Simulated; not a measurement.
# Timings for C2H7InO: PBE, CCSD(T) and more

C2H7InO (SMILES [CH3][In]([CH3])[OH]) has 11 atoms, and is taken here as neutral and with spin multiplicity 3, which need not be its ground state. A run at the CCSD(T)/def2-SVP level (103 basis functions) finished in 6.7 min, on 1 thread of an Arm Neoverse V2. Every run below took under ten minutes.

Neighbour distances: In–O 2.01 Å, In–C 2.14 to 2.15 Å, O–H 0.96 Å, C–H 1.09 Å. Single points, computed with an electronic-structure code. Settings: def2-SVP (103 functions); unrestricted; core potential. Hardware for each run: 1 thread of an Arm Neoverse V2.

| Method | Energy (hartree) | Correlation energy (hartree) | Wall time | Notes |
| --- | --- | --- | --- | --- |
| SVWN5 | −343.85578 | – | 23 s |  |
| revPBE | −345.48683 | – | 43 s |  |
| r²SCAN | −345.46209 | – | 93 s |  |
| HF | −343.58453 | – | 35 s |  |
| MP2 | −344.11522 | −0.53069 | 42 s | 7 frozen orbitals |
| CCSD(T) | −344.18677 | −0.60224 | 6.7 min | 7 frozen orbitals |

No ratio to SVWN5 is drawn for r²SCAN, MP2 or CCSD(T), because of different settings or searches for a lower state. MP2 gives 88 % of the correlation energy of CCSD(T).

Another geometry was used too. Neighbour distances: In–O 2.04 Å, In–C 2.17 to 2.18 Å, O–H 0.98 Å, C–H 1.11 Å. Single points, run with an electronic-structure code. Settings: def2-TZVP (185 functions); unrestricted; no search from other starts; core potential. Each run used 4 threads of an Arm Neoverse V2.

| Method | Energy (hartree) | Wall time | Notes |
| --- | --- | --- | --- |
| PBE-D4 | −345.49974 | 5.5 s | started from an earlier run |
| PBE0-D4 | −345.49687 | 11 s |  |

No ratio is drawn from the two times, since the runs differ in settings.

The CCSD(T)/def2-SVP run was launched with `dft run in.yaml --threads 1 --pin off --max-ram 2610MiB --events-out events.jsonl --progress --plain --runs-dir runs`.

Each time is the wall time of a single run on a host shared with other jobs, which makes it rough. The program was a development build of December 2026, and later builds may differ in speed. Unless noted, its times include a search for a lower state from other starts. The results hold for the settings shown, and need not be converged.
